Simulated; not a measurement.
# Timings for PbS2: PBE, CCSD(T) and more

PbS2 has 3 atoms, and is taken here with a charge of +1 and with spin multiplicity 4, which need not be its ground state. A run at the CCSD(T)/def2-TZVPP level (134 basis functions) took 11 s, on 4 threads of an Intel Xeon Platinum 8259CL (Cascade Lake), building on an earlier run. Every run below took under a minute.

Neighbour distances: Pb–S 3.03 Å, S–S 1.90 Å. Single points, computed with an electronic-structure code. Settings: unrestricted; no search from other starts; core potential; started from an earlier run. Each one ran with 4 threads of an Intel Xeon Platinum 8259CL (Cascade Lake).

| Method | Basis | Energy (hartree) | Correlation energy (hartree) | Wall time | Notes |
| --- | --- | --- | --- | --- | --- |
| LDA | def2-TZVP (124 functions) | −986.00022 | – | 0.75 s |  |
| PBE-D4 | def2-TZVP (124 functions) | −988.70508 | – | 1.6 s |  |
| r²SCAN-D4 | def2-TZVP (124 functions) | −989.04202 | – | 3.0 s |  |
| B3LYP-D4 | def2-TZVP (124 functions) | −989.11003 | – | 2.0 s |  |
| r²SCANh-D4 | def2-TZVP (124 functions) | −989.01321 | – | 3.5 s |  |
| ωB97M-V | def2-TZVP (124 functions) | −988.88568 | – | 13 s |  |
| MP2 | def2-TZVP (124 functions) | −987.35448 | −0.66407 | 1.9 s | 14 frozen orbitals |
| RPA@PBE | def2-TZVP (124 functions) | −987.61978 | −0.97631 | 2.4 s | 14 frozen orbitals |
| CCSD(T) | def2-TZVPP (134 functions) | −987.38685 | −0.69633 | 11 s | 14 frozen orbitals |

No ratio to PBE-D4/def2-TZVP is drawn for the higher levels, because of different settings or a start from an earlier run.

The CCSD(T)/def2-TZVPP run was launched with `dft run in.yaml --threads 4 --pin off --events-out ev --progress --plain --max-ram 3916MiB`.

Each time is the wall time of a single run on a shared host, where other jobs can slow it. The times of the program are those of a development build of December 2026. The results hold for the settings shown, and need not be converged.
